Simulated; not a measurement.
# BSiH3OF at 6 levels of theory: results, times and hardware

BSiH3OF (SMILES BO[SiH+]F) has 7 atoms, and is taken here with a charge of +1 and with spin multiplicity 1. A run at the CCSD(T)/def2-TZVPP level (177 basis functions) finished in 28 s, on 2 threads of an Arm Neoverse V2. Every run below took under a minute.

Neighbour distances include: Si–F 1.54 Å, Si–O 1.54 Å, B–O 1.40 Å, Si–H 1.46 Å. Single points, run with an electronic-structure code. Settings: def2-TZVPP (177 functions). Each one ran with 2 threads of an Arm Neoverse V2.

| Method | Energy (hartree) | Correlation energy (hartree) | HOMO–LUMO gap (eV) | Wall time | Notes |
| --- | --- | --- | --- | --- | --- |
| PBE-D4 | −490.73954 | – | – | 1.4 s |  |
| r²SCAN-D4 | −490.98868 | – | – | 2.7 s |  |
| B3LYP-D4 | −491.14665 | – | – | 1.9 s |  |
| PBE0-D4 | −490.77400 | – | 6.53 | 1.6 s |  |
| ωB97M-V | −491.03413 | – | – | 6.0 s |  |
| CCSD(T) | −490.32274 | −0.71151 | – | 28 s | 8 frozen orbitals |

With matching settings and hardware, r²SCAN-D4 took about 1.9 times as long as PBE-D4, ωB97M-V about 4.3 times and CCSD(T) about 20 times.

The CCSD(T) run was launched with `dft run in.yaml --threads 2 --pin off --events-out ev --progress --plain --max-ram 4352MiB`.

Each time is the wall time of a single run on a shared host, where other jobs can slow it. The program was a development build of December 2026, and later builds may differ in speed. Unless noted, its times include a search for a lower state from other starts. Results belong to these settings; their convergence is not shown here.
